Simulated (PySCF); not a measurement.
# What PBE and PBE0 cost for C6H4Cl

C6H4Cl (SMILES Clc1cc[c]cc1) has 11 atoms, and is taken here as neutral and with spin multiplicity 2. A run at the PBE0-D3(BJ)/def2-TZVP level (247 basis functions) finished in 22 s in PySCF, on 1 thread of an AMD EPYC 7R13 (Zen 3). Every run below took under a minute.

Neighbour distances: C–Cl 1.73 Å, C–C 1.38 to 1.40 Å, C–H 1.09 Å. Single points, computed with PySCF 2.14.0 (with in-house routines). Settings: def2-TZVP (247 functions); unrestricted; density fitting. Hardware for each run: 1 thread of an AMD EPYC 7R13 (Zen 3).

| Method | Energy (hartree) | Dipole (D) | Wall time |
| --- | --- | --- | --- |
| PBE-D3(BJ) | −690.78314 | 0.64 | 31 s |
| M06-2X | −691.14139 | 0.89 | 45 s |
| PBE0-D3(BJ) | −690.83719 | 0.79 | 22 s |

At the same numerical settings on the same kind of machine, PBE0-D3(BJ) took about 0.71 times as long as PBE-D3(BJ). A ratio under one can come from fewer iterations or a quieter host. No ratio to PBE-D3(BJ) is drawn for M06-2X, since the runs differ in settings.

Each time is the wall time of a single run on a host shared with other jobs, which makes it rough. Results belong to these settings; their convergence is not shown here.
